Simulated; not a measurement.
# CH5NOS2W: results and run times by method

CH5NOS2W has 11 atoms, and is taken here as neutral and with spin multiplicity 3, which need not be its ground state. A run at the PBE0/def2-SVPD level (192 basis functions) finished in 64 s, on 2 threads of an AMD EPYC 7R43 (Zen 3). Every run below took under five minutes.

Neighbour distances include: W–S 2.15 to 2.34 Å, W–O 1.70 Å, W–N 1.93 Å, C–S 1.83 Å. Single point, computed with an electronic-structure code. Settings: def2-SVPD (192 functions); unrestricted; core potential. PBE0 took 64 s on 2 threads of an AMD EPYC 7R43 (Zen 3). Result: energy −1033.79582 hartree.

Another geometry was used too. Neighbour distances include: W–S 2.19 to 2.36 Å, W–O 1.68 Å, W–N 1.94 Å, C–S 1.84 Å. Single point, run with an electronic-structure code. Settings: def2-SVP (135 functions); unrestricted; no search from other starts; core potential. r²SCAN-D4 took 16 s on 2 threads of an AMD EPYC 7R43 (Zen 3). Result: energy −1034.16281 hartree.

The PBE0/def2-SVPD run was launched with `dft run input.yaml --threads 2 --pin off --max-ram 6090MiB --events-out events.jsonl --progress --plain --runs-dir runs`.

Times are wall-clock times, each measured once on a host shared with other jobs, which makes it rough. The times of the program are those of a development build of December 2026. Unless noted, its times include a search for a lower state from other starts. Results belong to these settings; their convergence is not shown here.
